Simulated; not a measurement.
Timings for C3H5Ge: HF and r²SCAN

C3H5Ge (SMILES C=[C+][CH2][GeH]) has 9 atoms, and is taken here with a charge of +1 and with spin multiplicity 1. A run at the r²SCAN-D4/def2-SVP level (99 basis functions) took 2.9 s, on 2 threads of an Intel Xeon at 2.5 GHz (Skylake/Cascade Lake). Every run below took under ten seconds.

Neighbour distances: Ge–C 2.25 Å, C–C 1.28 to 1.35 Å, Ge–H 1.61 Å, C–H 1.08 to 1.09 Å. Single points, computed with an electronic-structure code. Each run used 2 threads of an Intel Xeon at 2.5 GHz (Skylake/Cascade Lake).

Method     Basis                    Energy (hartree)  HOMO–LUMO gap (eV)  Wall time  Notes
r²SCAN-D4  def2-SVP (99 functions)  −2193.52882       2.99                2.9 s      no search from other starts
HF         STO-3G (38 functions)    −2166.53983       –                   0.49 s

No ratio is drawn from the two times, since the runs differ in settings.

The r²SCAN-D4/def2-SVP run was launched with:
    dft run input.yaml --threads 2 --pin off --max-ram 4350MiB --events-out events.jsonl --progress --plain --runs-dir runs

Each time is the wall time of a single run on a host shared with other jobs, which makes it rough. The program was a development build of December 2026, and later builds may differ in speed. Unless noted, its times include a search for a lower state from other starts. The results hold for the settings shown, and need not be converged.
